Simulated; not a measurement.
# C5H7B at 2 levels of theory: results, times and hardware

C5H7B (SMILES BCC=C=C=C) has 13 atoms, and is taken here as neutral and with spin multiplicity 1. A run at the r²SCAN-D4/def2-SVP level (119 basis functions) finished in 1.8 s, on 2 threads of an Intel Xeon at 2.7 GHz. Every run below took under ten seconds.

Neighbour distances: C–C 1.26 to 1.50 Å, B–C 1.57 Å, C–H 1.08 to 1.10 Å, B–H 1.17 Å. Single points, computed with an electronic-structure code. Each run used 2 threads of an Intel Xeon at 2.7 GHz.
- r²SCAN-D4 (def2-SVP, 119 functions; no search from other starts): 1.8 s; energy −219.16390 hartree
- HF (STO-3G, 37 functions): 0.32 s; energy −215.29966 hartree

No cost ratio is given, since the runs differ in settings.

The r²SCAN-D4/def2-SVP run was launched with `dft run input.yaml --threads 2 --pin off --max-ram 4350MiB --events-out events.jsonl --progress --plain --runs-dir runs`.

Each time is the wall time of a single run on a host shared with other jobs, which makes it rough. The times of the program are those of a development build of December 2026. Unless noted, its times include a search for a lower state from other starts. Results belong to these settings; their convergence is not shown here.
